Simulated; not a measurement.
# What PBE and CCSD(T) cost for CH5BClFSSi

CH5BClFSSi (SMILES FB(CCl)[SiH2]S) has 11 atoms, and is taken here as neutral and with spin multiplicity 1. A run at the CCSD(T)/def2-TZVPP level (289 basis functions) finished in 4.5 min, on 4 threads of an Arm Neoverse V2. Every run below took under five minutes.

Neighbour distances include: Si–S 2.14 Å, C–Cl 1.81 Å, B–Si 2.04 Å, B–F 1.33 Å. Single points, run with an electronic-structure code. Hardware for each run: 4 threads of an Arm Neoverse V2.

| Method | Basis | Energy (hartree) | Correlation energy (hartree) | HOMO–LUMO gap (eV) | Dipole (D) | Wall time | Notes |
| --- | --- | --- | --- | --- | --- | --- | --- |
| PBE-D4 | def2-TZVPP (289 functions) | −1313.18200 | – | 3.47 | 1.53 | 3.0 s | also forces |
| r²SCAN-D4 | def2-TZVPP (289 functions) | −1313.71050 | – | 4.01 | 1.55 | 6.5 s | also forces |
| PBE0-D4 | def2-TZVPP (289 functions) | −1313.29196 | – | 5.66 | – | 4.3 s |  |
| ωB97M-V | def2-TZVPP (289 functions) | −1313.74893 | – | 9.84 | 1.50 | 14 s | also forces |
| ωB97X-V | def2-TZVPP (289 functions) | −1313.65127 | – | 10.23 | – | 10 s |  |
| B2PLYP | def2-TZVPP (289 functions) | −1313.37828 | – | – | – | 7.0 s | 18 frozen orbitals |
| MP2 | def2-QZVPP (531 functions) | −1312.17762 | −1.08885 | – | – | 27 s | 18 frozen orbitals |
| CCSD(T) | def2-TZVPP (289 functions) | −1312.16022 | −1.11129 | – | – | 4.5 min | 18 frozen orbitals |

On like hardware and at like settings, r²SCAN-D4/def2-TZVPP took about 2.2 times as long as PBE-D4/def2-TZVPP, and ωB97M-V/def2-TZVPP about 4.7 times. No ratio to PBE-D4/def2-TZVPP is drawn for the other higher levels, since the runs differ in settings.

The CCSD(T)/def2-TZVPP run was launched with `dft run in.yaml --threads 4 --pin off --events-out ev --progress --plain --max-ram 10444MiB`.

Each time is the wall time of a single run on a shared host, where other jobs can slow it. The times of the program are those of a development build of December 2026. Unless noted, its times include a search for a lower state from other starts. The results hold for the settings shown, and need not be converged.
